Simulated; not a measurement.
# What r²SCAN and CCSD(T) cost for CH2PZn

CH2PZn (SMILES P=[CH][Zn]) has 5 atoms, and is taken here as neutral and with spin multiplicity 2. A run at the CCSD(T)/def2-SVP level (73 basis functions) took 14 s, on 1 thread of an Arm Neoverse V2. Every run below took under a minute.

Neighbour distances: Zn–C 1.95 Å, C–P 1.68 Å, P–H 1.44 Å, C–H 1.09 Å. Single points, computed with an electronic-structure code. Settings: unrestricted. Each run used 1 thread of an Arm Neoverse V2.

| Method | Basis | Energy (hartree) | Correlation energy (hartree) | Wall time | Notes |
| --- | --- | --- | --- | --- | --- |
| MP2 | def2-TZVPP (165 functions) | −2158.63400 | −1.10331 | 14 s | 11 frozen orbitals |
| CCSD(T) | def2-SVP (73 functions) | −2157.73742 | −0.61804 | 14 s | 11 frozen orbitals |

No cost ratio is given, since the runs differ in settings. ⟨S²⟩ of the unrestricted determinant reaches 1.13, against 0.75 for a pure spin state.

Another geometry was used too. Neighbour distances: Zn–C 2.15 Å, C–P 1.66 Å, P–H 1.42 Å, C–H 1.09 Å. Single point, computed with an electronic-structure code. Settings: def2-SVP (73 functions); unrestricted; no search from other starts. r²SCAN-D4 took 4.2 s on 1 thread of an Arm Neoverse V2. Result: energy −2159.50392 hartree.

The CCSD(T)/def2-SVP run was launched with `dft run input.yaml --threads 1 --pin off --max-ram 2610MiB --events-out events.jsonl --progress --plain --runs-dir runs`.

Each time is the wall time of a single run on a host shared with other jobs, which makes it rough. The program was a development build of December 2026, and later builds may differ in speed. Unless noted, its times include a search for a lower state from other starts. Results belong to these settings; their convergence is not shown here.
